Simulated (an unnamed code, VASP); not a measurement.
# Ti5: results and run times by method

The system is a slab of composition Ti5. A run at the r²SCAN level (5 atoms, 12×12×1 k mesh) needed 31 min in VASP, with 1 MPI rank on an Intel Xeon Platinum 8259CL (Cascade Lake).

Cell: 5 atoms, edges of 2.900, 2.900 and 24.182 Å, angles of 90°, 90° and 120°. Single points with forces and stress, computed with VASP 6.6.1. Settings: a 12×12×1 k mesh; no spin polarisation.

| Method | Basis | Gap (eV) | Largest force (eV/Å) | Wall time | Hardware |
| --- | --- | --- | --- | --- | --- |
| PBEsol | PAW (Ti_sv), 520 eV | none | 0.701 | 5.2 min | 1 MPI rank, Intel Xeon 6975P-C (Granite Rapids) |
| r²SCAN | PAW (Ti_sv), 440 eV | none | 0.679 | 31 min | 1 MPI rank, Intel Xeon Platinum 8259CL (Cascade Lake) |

No ratio is drawn from the two times, since the runs differ in hardware and settings. The forces show that the atoms are well away from equilibrium. The time of r²SCAN includes a first step with PBE, which took 8.3 min.

Another structure of this composition, at the start: 5 atoms, edges of 2.935, 2.935 and 24.276 Å, angles of 90°, 90° and 120°. Relaxation of the atoms, run with the unnamed code. Further output: fields on a grid. Settings: plane waves to 500 eV with PAW; a 12×12×1 k mesh; no spin polarisation. r²SCAN result: no gap.

Each step of the r²SCAN (VASP) run was launched with `mpirun -np 1 vasp_std > vasp.out`.

Times are wall-clock times, each measured once on a shared host, where other jobs can slow it. The results hold for the settings shown, and need not be converged.
